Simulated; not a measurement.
# The cost of calculations on C2H5GaO

C2H5GaO (SMILES C[C](=O)[GaH2]) has 9 atoms, and is taken here as neutral and with spin multiplicity 1. A run at the CCSD(T)/def2-TZVPP level (211 basis functions) finished in 2.5 min, on 2 threads of an Arm Neoverse V2. Every run below took under five minutes.

Neighbour distances include: Ga–C 1.99 Å, C–O 1.22 Å, C–C 1.49 Å, Ga–H 1.56 Å. Single points, computed with an electronic-structure code. Each run used 2 threads of an Arm Neoverse V2.

| Method | Basis | Energy (hartree) | Correlation energy (hartree) | HOMO–LUMO gap (eV) | Dipole (D) | Wall time | Notes |
| --- | --- | --- | --- | --- | --- | --- | --- |
| BLYP-D4 | def2-TZVPP (211 functions) | −2079.36084 | – | 3.14 | – | 2.5 s |  |
| revPBE-D4 | def2-TZVPP (211 functions) | −2079.15974 | – | 3.23 | – | 2.5 s |  |
| B97M-V | def2-TZVPP (211 functions) | −2078.93820 | – | 3.51 | – | 13 s |  |
| r²SCAN-D4 | def2-TZVPP (211 functions) | −2079.22963 | – | 3.63 | 2.64 | 6.5 s | also forces |
| HSE06-D4 | def2-TZVPP (211 functions) | −2078.88684 | – | 4.41 | – | 4.1 s |  |
| PBE0-D4 | def2-TZVPP (211 functions) | −2078.89591 | – | 5.18 | – | 3.8 s |  |
| r²SCANh-D4 | def2-TZVPP (211 functions) | −2079.20887 | – | 4.37 | – | 7.0 s |  |
| B2PLYP | def2-TZVPP (211 functions) | −2078.83699 | – | – | – | 7.0 s | 12 frozen orbitals |
| MP2 | def2-QZVPP (410 functions) | −2077.91108 | −1.07928 | – | – | 27 s | 12 frozen orbitals |
| RPA@PBE | def2-TZVPP (211 functions) | −2077.99001 | −1.27565 | – | – | 6.0 s | 12 frozen orbitals |
| CCSD(T) | def2-TZVPP (211 functions) | −2077.63231 | −0.84831 | – | – | 2.5 min | 12 frozen orbitals |

At the same numerical settings on the same kind of machine, B2PLYP/def2-TZVPP took about 2.8 times as long as BLYP-D4/def2-TZVPP, RPA@PBE/def2-TZVPP about 2.4 times and CCSD(T)/def2-TZVPP about 60 times. No ratio to BLYP-D4/def2-TZVPP is drawn for r²SCAN-D4/def2-TZVPP or MP2/def2-QZVPP, since the runs differ in settings.

The CCSD(T)/def2-TZVPP run was launched with `dft run in.yaml --threads 2 --pin off --events-out ev --progress --plain --max-ram 4352MiB`.

Each time is the wall time of a single run on a host shared with other jobs, which makes it rough. The times of the program are those of a development build of December 2026. Unless noted, its times include a search for a lower state from other starts. The results hold for the settings shown, and need not be converged.
